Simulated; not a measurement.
The cost of calculations on Cd13Te12Cl2

Cd13Te12Cl2 has 27 atoms, and is taken here with a charge of +1 and with spin multiplicity 2. A run at the PBE0-D4/def2-TZVP level (1194 basis functions) needed 37 s, on one NVIDIA H100 GPU and 11 threads of an AMD EPYC 7R13 (Zen 3). Every run below took under five minutes.

Neighbour distances: Cd–Te 2.67 to 3.02 Å, Cd–Cd 3.39 to 3.46 Å, Cd–Cl 2.55 Å. Single points, run with an electronic-structure code. Settings: def2-TZVP (1194 functions); unrestricted; no search from other starts; density fitting; core potential. Each one ran with one NVIDIA H100 GPU and 11 threads of an AMD EPYC 7R13 (Zen 3).

Method    Energy (hartree)  Wall time  Notes
PBE-D4    −6318.51778       14 s       started from an earlier run
BHLYP-D4  −6317.10380       61 s       started from an earlier run
PBE0-D4   −6318.67626       37 s

No ratio to PBE-D4 is drawn for BHLYP-D4 or PBE0-D4, because of different settings or a start from an earlier run.

The PBE0-D4 run was launched with:
    dft run in.yaml --threads 11 --pin off --events-out ev --progress --plain --max-ram 174080MiB --backend cuda --devices 0, --max-vram 75GiB

Times are wall-clock times, each measured once on a shared host, where other jobs can slow it. The times of the program are those of a development build of December 2026. The results hold for the settings shown, and need not be converged.
